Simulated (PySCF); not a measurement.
# EuH3S3: results and run times by method

EuH3S3 has 7 atoms, and is taken here as neutral and with spin multiplicity 1. A run at the PBE0 level (102 basis functions) finished in 5.3 s in PySCF, on 2 threads of an Arm Neoverse V1, building on an earlier run. Every run below took under ten seconds.

Neighbour distances: Eu–S 2.63 Å, S–H 1.36 Å. Single points with forces, run with PySCF 2.14.0. Settings: Eu lcecp-1-SVP with ECP52, S def2-SVP, H def2-SVP (102 functions); density fitting; 6 f electrons in the core, outside the multiplicity; started from an earlier run. Hardware for each run: 2 threads of an Arm Neoverse V1.
- BP86: 5.8 s; energy −1231.66323 hartree, HOMO–LUMO gap 3.09 eV, dipole 0.32 D
- M06-L: 8.0 s; energy −1231.48968 hartree, HOMO–LUMO gap 4.07 eV, dipole 0.35 D
- PBE0: 5.3 s; energy −1231.04725 hartree, HOMO–LUMO gap 4.87 eV, dipole 0.34 D
- ωB97X: 7.5 s; energy −1231.46222 hartree, HOMO–LUMO gap 8.90 eV, dipole 0.37 D

No ratio to BP86 is drawn for M06-L, PBE0 or ωB97X, because of a start from an earlier run.

The PBE0 run was launched with `OMP_NUM_THREADS=2 python run.py`.

Each time is the wall time of a single run on a host shared with other jobs, which makes it rough. Results belong to these settings; their convergence is not shown here.
